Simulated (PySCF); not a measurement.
The cost of calculations on C5H7F

C5H7F (SMILES C=C=CCCF) has 13 atoms, and is taken here as neutral and with spin multiplicity 1. An NMR calculation at the PBE0/pcSseg-1 level (137 basis functions) finished in 16 s in PySCF, on 1 thread of an Arm Neoverse V1.

Neighbour distances: C–F 1.37 Å, C–C 1.29 to 1.53 Å, C–H 1.08 to 1.10 Å. NMR calculations with field gradients, run with PySCF 2.14.0 (with in-house routines). Settings: pcSseg-1 (137 functions); density fitting. Hardware for each run: 1 thread of an Arm Neoverse V1.

Method  Mean C shielding (ppm)  Mean H shielding (ppm)  HOMO–LUMO gap (eV)  Wall time  Notes
B97-D   81.0                    27.57                   5.65                17 s
PBE0    83.4                    27.44                   7.79                16 s       also fields on a grid

No cost ratio is given, since the runs differ in settings.

Times are wall-clock times, each measured once on a host shared with other jobs, which makes it rough. The results hold for the settings shown, and need not be converged.
